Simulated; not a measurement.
# What r²SCAN and B97 cost for C3H5F3O

C3H5F3O (SMILES CC(F)(F)OCF) has 12 atoms, and is taken here as neutral and with spin multiplicity 3, which need not be its ground state. A run at the B97/cc-pVTZ-DK level (280 basis functions) took 3.3 min, on 4 threads of an Arm Neoverse V1. Every run below took under five minutes.

Neighbour distances: C–F 1.36 Å, C–O 1.37 to 1.39 Å, C–C 1.50 Å, C–H 1.09 Å. Single point, computed with an electronic-structure code. Settings: cc-pVTZ-DK (280 functions); restricted open-shell; scalar-relativistic. B97 took 3.3 min on 4 threads of an Arm Neoverse V1. Result: energy −492.11581 hartree.

Another geometry was used too. Neighbour distances: C–F 1.36 to 1.37 Å, C–O 1.36 to 1.39 Å, C–C 1.51 Å, C–H 1.09 to 1.10 Å. Single point, run with an electronic-structure code. Settings: def2-SVP (123 functions); unrestricted; no search from other starts. r²SCAN-D4 took 7.2 s on 2 threads of an Intel Xeon. Result: energy −491.13134 hartree.

The B97/cc-pVTZ-DK run was launched with `dft run in.yaml --threads 4 --pin off --events-out ev --progress --plain --max-ram 11315MiB`.

Each time is the wall time of a single run on a host shared with other jobs, which makes it rough. The times of the program are those of a development build of December 2026. Unless noted, its times include a search for a lower state from other starts. Results belong to these settings; their convergence is not shown here.
